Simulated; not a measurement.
# How long does CCSD(T) take for C4H4Zn?

C4H4Zn (SMILES C1=[CH][Zn][CH]=C1) has 9 atoms, and is taken here as neutral and with spin multiplicity 1. A run at the CCSD(T)/def2-SVP level (107 basis functions) finished in 33 s, on 2 threads of an Intel Xeon at 2.5 GHz (Skylake/Cascade Lake).

Neighbour distances: Zn–C 1.96 Å, C–C 1.35 to 1.52 Å, C–H 1.09 to 1.10 Å. Single points, run with an electronic-structure code. Each one ran with 2 threads of an Intel Xeon at 2.5 GHz (Skylake/Cascade Lake).
- MP2 (def2-TZVPP, 244 functions; 9 frozen orbitals): 23 s; energy −1933.01280 hartree, correlation energy −1.47340 hartree
- CCSD(T) (def2-SVP, 107 functions; 9 frozen orbitals): 33 s; energy −1932.06424 hartree, correlation energy −0.93826 hartree

No cost ratio is given, since the runs differ in settings.

Another geometry was used too. Neighbour distances: Zn–C 1.99 Å, C–C 1.33 to 1.49 Å, C–H 1.08 to 1.09 Å. Single point, computed with an electronic-structure code. Settings: def2-SVP (107 functions); no search from other starts. r²SCAN-D4 took 3.6 s on 2 threads of an Intel Xeon at 2.5 GHz (Skylake/Cascade Lake). Result: energy −1933.63692 hartree, HOMO–LUMO gap 3.17 eV.

The CCSD(T)/def2-SVP run was launched with `dft run input.yaml --threads 2 --pin off --max-ram 4350MiB --events-out events.jsonl --progress --plain --runs-dir runs`.

Each time is the wall time of a single run on a shared host, where other jobs can slow it. The program was a development build of December 2026, and later builds may differ in speed. Unless noted, its times include a search for a lower state from other starts. Results belong to these settings; their convergence is not shown here.
